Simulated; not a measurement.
# What r²SCAN and PBE0 cost for CH3AlOSn

CH3AlOSn has 7 atoms, and is taken here as neutral and with spin multiplicity 3, which need not be its ground state. A run at the PBE0/def2-TZVPD level (203 basis functions) needed 20 s, on 1 thread of an Arm Neoverse V1. Every run below took under a minute.

Neighbour distances include: Al–Sn 2.85 Å, Sn–O 2.04 Å, Sn–C 2.25 Å, Al–O 1.74 Å. Single point, run with an electronic-structure code. Settings: def2-TZVPD (203 functions); unrestricted; core potential. PBE0 took 20 s on 1 thread of an Arm Neoverse V1. Result: energy −571.66644 hartree.

Another geometry was used too. Neighbour distances include: Al–Sn 2.90 Å, Sn–O 2.12 Å, Sn–C 2.28 Å, Al–O 1.69 Å. Single point, computed with an electronic-structure code. Settings: def2-SVP (87 functions); unrestricted; no search from other starts; core potential. r²SCAN-D4 took 6.3 s on 1 thread of an Arm Neoverse V1. Result: energy −571.66706 hartree.

The PBE0/def2-TZVPD run was launched with `dft run input.yaml --threads 1 --pin off --max-ram 2610MiB --events-out events.jsonl --progress --plain --runs-dir runs`.

Times are wall-clock times, each measured once on a host shared with other jobs, which makes it rough. The times of the program are those of a development build of December 2026. Unless noted, its times include a search for a lower state from other starts. The results hold for the settings shown, and need not be converged.
